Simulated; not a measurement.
# Timings for C5H5Cl2FO: r²SCAN, CCSD(T) and more

C5H5Cl2FO (SMILES O=C1C(F)C(Cl)C1CCl) has 14 atoms, and is taken here as neutral and with spin multiplicity 1. A run at the CCSD(T)/def2-SVP level (159 basis functions) needed 62 s, on 4 threads of an Arm Neoverse V1.

Neighbour distances include: C–Cl 1.79 to 1.81 Å, C–F 1.36 Å, C–O 1.19 Å, C–C 1.52 to 1.56 Å. Single points, run with an electronic-structure code. Each run used 4 threads of an Arm Neoverse V1.

| Method | Basis | Energy (hartree) | Correlation energy (hartree) | Wall time | Notes |
| --- | --- | --- | --- | --- | --- |
| MP2 | def2-TZVPP (371 functions) | −1287.34085 | −1.66479 | 14 s | 17 frozen orbitals |
| CCSD(T) | def2-SVP (159 functions) | −1286.33296 | −1.40423 | 62 s | 17 frozen orbitals |

No ratio is drawn from the two times, since the runs differ in settings.

Another geometry was used too. Neighbour distances include: C–Cl 1.77 to 1.79 Å, C–F 1.36 Å, C–O 1.19 Å, C–C 1.52 to 1.55 Å. Single point, run with an electronic-structure code. Settings: def2-SVP (159 functions); no search from other starts. r²SCAN-D4 took 2.5 s on 4 threads of an Arm Neoverse V1. Result: energy −1288.15356 hartree.

The CCSD(T)/def2-SVP run was launched with `dft run input.yaml --threads 4 --pin off --max-ram 7830MiB --events-out events.jsonl --progress --plain --runs-dir runs`.

Times are wall-clock times, each measured once on a shared host, where other jobs can slow it. The times of the program are those of a development build of December 2026. Unless noted, its times include a search for a lower state from other starts. Results belong to these settings; their convergence is not shown here.
